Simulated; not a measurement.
# The cost of calculations on CH4F3NSi

CH4F3NSi (SMILES CN[Si](F)(F)F) has 10 atoms, and is taken here as neutral and with spin multiplicity 3, which need not be its ground state. A run at the B3LYP/6-31G* level (102 basis functions) took 30 s, on 1 thread of an Arm Neoverse V1.

Neighbour distances include: Si–F 1.58 Å, Si–N 1.67 Å, C–N 1.45 Å, N–H 1.01 Å. Single points, run with an electronic-structure code. Settings: unrestricted. Hardware for each run: 1 thread of an Arm Neoverse V1.

| Method | Basis | Energy (hartree) | Wall time |
| --- | --- | --- | --- |
| HF | 3-21G (66 functions) | −678.19645 | 4.2 s |
| B3LYP | 6-31G* (102 functions) | −684.24964 | 30 s |

No ratio is drawn from the two times, since the runs differ in settings.

The B3LYP/6-31G* run was launched with `dft run job.yaml --threads 1 --pin off --max-ram 2610MiB --events-out events.jsonl --progress --plain --runs-dir runs`.

Times are wall-clock times, each measured once on a host shared with other jobs, which makes it rough. The program was a development build of December 2026, and later builds may differ in speed. Unless noted, its times include a search for a lower state from other starts. The results hold for the settings shown, and need not be converged.
